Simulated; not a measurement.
# BN3H4 at 3 levels of theory: results, times and hardware

BN3H4 (SMILES N=NBN) has 8 atoms, and is taken here as neutral and with spin multiplicity 1. A run at the CCSD(T)/def2-TZVP level (148 basis functions) finished in 67 s, on 1 thread of an Intel Xeon at 2.5 GHz (Skylake/Cascade Lake). Every run below took under five minutes.

Neighbour distances: N–N 1.24 Å, B–N 1.41 to 1.43 Å, N–H 1.02 to 1.07 Å, B–H 1.21 Å. Single points, computed with an electronic-structure code. Each run used 1 thread of an Intel Xeon at 2.5 GHz (Skylake/Cascade Lake).

| Method | Basis | Energy (hartree) | Correlation energy (hartree) | HOMO–LUMO gap (eV) | Dipole (D) | Wall time | Notes |
| --- | --- | --- | --- | --- | --- | --- | --- |
| PBE0 | def2-TZVPD (184 functions) | −191.35280 | – | 4.62 | 3.01 | 15 s | also forces |
| CCSD(T) | def2-TZVP (148 functions) | −191.18234 | −0.76039 | – | – | 67 s | 4 frozen orbitals |

No ratio is drawn from the two times, since the runs differ in settings.

Another geometry was used too. Neighbour distances: N–N 1.21 Å, B–N 1.36 to 1.40 Å, N–H 1.00 to 1.05 Å, B–H 1.17 Å. Single point, computed with an electronic-structure code. Settings: def2-SVP (76 functions); no search from other starts. r²SCAN-D4 took 4.8 s on 1 thread of an Intel Xeon at 2.5 GHz (Skylake/Cascade Lake). Result: energy −191.24467 hartree, HOMO–LUMO gap 2.21 eV.

A busy host probably lengthened the run of r²SCAN-D4.

The CCSD(T)/def2-TZVP run was launched with `dft run input.yaml --threads 1 --pin off --max-ram 2610MiB --events-out events.jsonl --progress --plain --runs-dir runs`.

Each time is the wall time of a single run on a host shared with other jobs, which makes it rough. The program was a development build of December 2026, and later builds may differ in speed. Unless noted, its times include a search for a lower state from other starts. Results belong to these settings; their convergence is not shown here.
